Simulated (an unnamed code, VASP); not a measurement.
# Timings for Cd2SbAs3: PBEsol and r²SCAN

The system is a crystal of composition Cd2SbAs3. A relaxation of cell and atoms at the r²SCAN+rVV10 level (6 atoms, 4×4×6 k mesh) finished in 58 min in VASP, with 1 MPI rank on an Intel Xeon.

Starting cell: 6 atoms, space group Cmmm, edges of 6.713, 6.713 and 4.364 Å, angles of 90°, 90° and 130.9°, 24.77 Å³ per atom. Relaxation of cell and atoms, computed with VASP 6.6.1. Settings: plane waves to 550 eV with PAW (As, Cd, Sb); a 4×4×6 k mesh; no spin polarisation. r²SCAN+rVV10 took 58 min with 1 MPI rank on an Intel Xeon. Result: relaxed volume 25.10 Å³/atom, no gap.

The time of r²SCAN+rVV10 includes a first relaxation with PBE, which took 11 min.

Starting cell: 6 atoms, space group Cmmm, edges of 6.675, 6.675 and 4.492 Å, angles of 90°, 90° and 129.4°, 25.77 Å³ per atom. Relaxation of cell and atoms, run with the unnamed code. Further output: fields on a grid. Settings: plane waves to 420 eV with PAW; a 4×4×6 k mesh; no spin polarisation; PBEsol. Result: relaxed volume 24.77 Å³/atom, no gap.

Each step of the r²SCAN+rVV10 run was launched with `mpirun -np 1 vasp_std > vasp.out`.

Times are wall-clock times, each measured once on a shared host, where other jobs can slow it. Results belong to these settings; their convergence is not shown here.
